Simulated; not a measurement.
# How long does CCSD(T) take for CH4AlS?

CH4AlS (SMILES [CH2]1[AlH][SH+]1) has 7 atoms, and is taken here with a charge of +1 and with spin multiplicity 1. A run at the CCSD(T)/def2-TZVPP level (171 basis functions) finished in 17 s, on 2 threads of an Arm Neoverse V1.

Neighbour distances include: Al–S 2.34 Å, C–S 1.89 Å, Al–C 1.90 Å, S–H 1.35 Å. Single points, computed with an electronic-structure code. Settings: def2-TZVPP (171 functions). Hardware for each run: 2 threads of an Arm Neoverse V1.
- PBE-D4: 1.7 s; energy −680.52034 hartree
- r²SCAN-D4: 3.6 s; energy −680.80146 hartree
- B3LYP-D4: 2.3 s; energy −680.92964 hartree
- PBE0-D4: 2.2 s; energy −680.58094 hartree, HOMO–LUMO gap 6.15 eV
- ωB97M-V: 6.5 s; energy −680.81672 hartree
- CCSD(T) (11 frozen orbitals): 17 s; energy −679.88039 hartree, correlation energy −0.46666 hartree

At the same numerical settings on the same kind of machine, r²SCAN-D4 took about 2.1 times as long as PBE-D4, ωB97M-V about 3.8 times and CCSD(T) about 10 times.

The CCSD(T) run was launched with `dft run in.yaml --threads 2 --pin off --events-out ev --progress --plain --max-ram 4352MiB`.

Times are wall-clock times, each measured once on a shared host, where other jobs can slow it. The times of the program are those of a development build of December 2026. Unless noted, its times include a search for a lower state from other starts. Results belong to these settings; their convergence is not shown here.
